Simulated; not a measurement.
# C2H4F2SeSi: results and run times by method

C2H4F2SeSi (SMILES C=C[Se][SiH](F)F) has 10 atoms, and is taken here as neutral and with spin multiplicity 1. A run at the CCSD(T)/def2-SVP level (126 basis functions) took 35 s, on 2 threads of an Intel Xeon at 2.7 GHz. Every run below took under a minute.

Neighbour distances include: Si–Se 2.27 Å, C–Se 1.93 Å, Si–F 1.62 Å, C–C 1.33 Å. Single points, computed with an electronic-structure code. Each run used 2 threads of an Intel Xeon at 2.7 GHz.

| Method | Basis | Energy (hartree) | Correlation energy (hartree) | Wall time | Notes |
| --- | --- | --- | --- | --- | --- |
| MP2 | def2-TZVPP (270 functions) | −2967.19635 | −1.20947 | 16 s | 18 frozen orbitals |
| CCSD(T) | def2-SVP (126 functions) | −2966.25108 | −1.02217 | 35 s | 18 frozen orbitals |

No cost ratio is given, since the runs differ in settings.

Another geometry was used too. Neighbour distances include: Si–Se 2.24 Å, C–Se 1.92 Å, Si–F 1.59 to 1.60 Å, C–C 1.32 Å. Single point, run with an electronic-structure code. Settings: def2-SVP (126 functions); no search from other starts. r²SCAN-D4 took 3.0 s on 2 threads of an Intel Xeon at 2.7 GHz. Result: energy −2968.70307 hartree.

The CCSD(T)/def2-SVP run was launched with `dft run input.yaml --threads 2 --pin off --max-ram 4350MiB --events-out events.jsonl --progress --plain --runs-dir runs`.

Each time is the wall time of a single run on a shared host, where other jobs can slow it. The program was a development build of December 2026, and later builds may differ in speed. Unless noted, its times include a search for a lower state from other starts. Results belong to these settings; their convergence is not shown here.
